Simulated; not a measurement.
# The cost of calculations on CH6B2O

CH6B2O has 10 atoms, and is taken here as neutral and with spin multiplicity 1. A run at the CCSD(T)/def2-TZVPP level (208 basis functions) took 40 s, on 2 threads of an Intel Xeon Platinum 8581C (Emerald Rapids). Every run below took under a minute.

Neighbour distances include: B–O 1.67 Å, B–C 1.57 Å, B–B 1.53 Å, O–H 0.96 Å. Single points, run with an electronic-structure code. Settings: def2-TZVPP (208 functions). Each one ran with 2 threads of an Intel Xeon Platinum 8581C (Emerald Rapids).
- PBE-D4: 2.1 s; energy −166.36138 hartree
- r²SCAN-D4: 2.6 s; energy −166.48295 hartree
- B3LYP-D4: 1.6 s; energy −166.60973 hartree
- PBE0-D4: 1.8 s; energy −166.38188 hartree, HOMO–LUMO gap 2.64 eV
- ωB97M-V: 5.5 s; energy −166.50380 hartree
- CCSD(T) (4 frozen orbitals): 40 s; energy −166.22666 hartree, correlation energy −0.69331 hartree

On like hardware and at like settings, r²SCAN-D4 took about 1.2 times as long as PBE-D4, ωB97M-V about 2.7 times and CCSD(T) about 19 times.

The CCSD(T) run was launched with `dft run in.yaml --threads 2 --pin off --events-out ev --progress --plain --max-ram 4352MiB`.

Each time is the wall time of a single run on a host shared with other jobs, which makes it rough. The program was a development build of December 2026, and later builds may differ in speed. Unless noted, its times include a search for a lower state from other starts. Results belong to these settings; their convergence is not shown here.
